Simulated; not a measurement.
# Timings for GaGePH6: HF and r²SCAN

GaGePH6 has 9 atoms, and is taken here as neutral and with spin multiplicity 1. A run at the r²SCAN-D4/def2-SVP level (112 basis functions) finished in 2.2 s, on 2 threads of an Arm Neoverse V2. Every run below took under ten seconds.

Neighbour distances: Ga–Ge 2.97 Å, Ge–H 1.72 to 1.74 Å, P–H 1.39 Å. No bond of normal length joins GaGeH3 and PH3, which come within 2.66 Å. Single points, run with an electronic-structure code. Each one ran with 2 threads of an Arm Neoverse V2.

| Method | Basis | Energy (hartree) | HOMO–LUMO gap (eV) | Wall time | Notes |
| --- | --- | --- | --- | --- | --- |
| r²SCAN-D4 | def2-SVP (112 functions) | −4346.09981 | 3.10 | 2.2 s | no search from other starts |
| HF | STO-3G (51 functions) | −4292.81392 | – | 1.4 s |  |

No cost ratio is given, since the runs differ in settings.

The r²SCAN-D4/def2-SVP run was launched with `dft run input.yaml --threads 2 --pin off --max-ram 4350MiB --events-out events.jsonl --progress --plain --runs-dir runs`.

Each time is the wall time of a single run on a host shared with other jobs, which makes it rough. The times of the program are those of a development build of December 2026. Unless noted, its times include a search for a lower state from other starts. Results belong to these settings; their convergence is not shown here.
